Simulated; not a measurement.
# The cost of calculations on BPH

BPH has 3 atoms, and is taken here with a charge of +1 and with spin multiplicity 3, which need not be its ground state. A run at the CCSD(T)/def2-QZVPP level (157 basis functions) needed 6.0 s, on 4 threads of an Intel Xeon Platinum 8488C (Sapphire Rapids). Every run below took under a minute.

Neighbour distances: B–P 1.70 Å, P–H 1.53 Å. Single points, run with an electronic-structure code.

| Method | Basis | Energy (hartree) | Correlation energy (hartree) | Wall time | Hardware | Notes |
| --- | --- | --- | --- | --- | --- | --- |
| PBE | 6-31G (24 functions) | −366.04308 | – | 0.45 s | 1 thread, Arm Neoverse V2 | unrestricted |
| r²SCAN | 6-31G (24 functions) | −366.19902 | – | 1.4 s | 1 thread, Arm Neoverse V2 | unrestricted; also forces |
| HF | 6-31G (24 functions) | −365.48162 | – | 0.15 s | 1 thread, Arm Neoverse V2 | unrestricted |
| B3LYP | 6-31G (24 functions) | −366.26020 | – | 0.60 s | 1 thread, Arm Neoverse V2 | unrestricted |
| CAM-B3LYP | 6-31G (24 functions) | −366.21752 | – | 0.75 s | 1 thread, Arm Neoverse V2 | unrestricted |
| HSE06 | 6-31G (24 functions) | −366.06346 | – | 0.75 s | 1 thread, Arm Neoverse V2 | unrestricted |
| B2PLYP | 6-31G (24 functions) | −366.05368 | – | 0.69 s | 1 thread, Arm Neoverse V2 | 6 frozen orbitals; unrestricted |
| RPA@PBE | 6-31G (24 functions) | −365.64359 | −0.17576 | 0.57 s | 1 thread, Arm Neoverse V2 | 6 frozen orbitals; unrestricted |
| CCSD(T) | 6-31G (24 functions) | −365.58754 | −0.10592 | 0.57 s | 1 thread, Arm Neoverse V2 | 6 frozen orbitals; unrestricted; also forces |
| CCSD(T) | def2-QZVPP (157 functions) | −365.82027 | −0.22028 | 6.0 s | 4 threads, Intel Xeon Platinum 8488C (Sapphire Rapids) | 6 frozen orbitals; unrestricted |
| CCSDT(Q) | 6-31G (24 functions) | −365.58876 | −0.10714 | 1.8 s | 1 thread, Arm Neoverse V2 | 6 frozen orbitals; unrestricted |
| CCSDTQ | 6-31G (24 functions) | −365.58876 | −0.10714 | 18 s | 1 thread, Arm Neoverse V2 | 6 frozen orbitals; unrestricted |
| full CI | 6-31G (24 functions) | −365.58876 | – | 21 s | 1 thread, Arm Neoverse V2 | 6 frozen orbitals; restricted open-shell |

No ratio to PBE/6-31G is drawn for the higher levels, because of different hardware or settings or searches for a lower state. CCSDTQ/6-31G lies 1.22 millihartree below CCSD(T)/6-31G.

Another geometry was used too. Neighbour distances: B–P 1.86 Å, P–H 1.44 Å. Single points, run with an electronic-structure code. Settings: cc-pVDZ (37 functions); unrestricted.

| Method | Energy (hartree) | Correlation energy (hartree) | Wall time | Hardware | Notes |
| --- | --- | --- | --- | --- | --- |
| PBE | −366.11885 | – | 0.54 s | 1 thread, AMD EPYC 7R13 (Zen 3) |  |
| CCSDTQ | −365.75945 | −0.17325 | 20 s | 1 × NVIDIA H100 + 2 threads, AMD EPYC 7R13 (Zen 3) | 6 frozen orbitals |

No ratio is drawn from the two times, since the runs differ in hardware. A busy host probably lengthened the run of PBE.

The CCSD(T)/def2-QZVPP run was launched with `dft run in.yaml --threads 4 --pin off --events-out ev --progress --plain --max-ram 9574MiB`.

Times are wall-clock times, each measured once on a shared host, where other jobs can slow it. Other jobs may have used the GPU too. The program was a development build of December 2026, and later builds may differ in speed. Unless noted, its times include a search for a lower state from other starts. Results belong to these settings; their convergence is not shown here.
